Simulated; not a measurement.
# TeO3 at 2 levels of theory: results, times and hardware

The system is a crystal of composition TeO3. A relaxation of cell and atoms at the r²SCAN+rVV10 level (8 atoms, 6×6×6 k mesh) finished in 28 s, on 2 threads of an AMD EPYC 7R13 (Zen 3). Every run below took under a minute.

Starting cell: 8 atoms, space group P6_3/mmc, edges of 4.676, 4.676 and 4.316 Å, angles of 90°, 90° and 120°, 10.22 Å³ per atom. Relaxation of cell and atoms, computed with an electronic-structure code. Settings: plane waves to 500 eV with PAW; a 6×6×6 k mesh; no spin polarisation. r²SCAN+rVV10 took 28 s on 2 threads of an AMD EPYC 7R13 (Zen 3). Result: relaxed volume 10.26 Å³/atom, no gap.

Starting cell: 8 atoms, space group P6_3/mmc, edges of 5.419, 5.419 and 4.366 Å, angles of 90°, 90° and 120°, 13.88 Å³ per atom. Relaxation of cell and atoms, computed with an electronic-structure code. Settings: plane waves to 420 eV with PAW; a 6×6×6 k mesh; no spin polarisation. PBEsol took 27 s on 2 threads of an AMD EPYC 7R13 (Zen 3). Result: relaxed volume 10.22 Å³/atom, no gap.

The r²SCAN+rVV10 run was launched with `dft run input.yaml --threads 2 --pin off --max-ram 29491MiB --backend cpu --events-out ev --progress --plain --runs-dir out`.

Times are wall-clock times, each measured once on a shared host, where other jobs can slow it. The times of the program are those of a development build of December 2026. The results hold for the settings shown, and need not be converged.
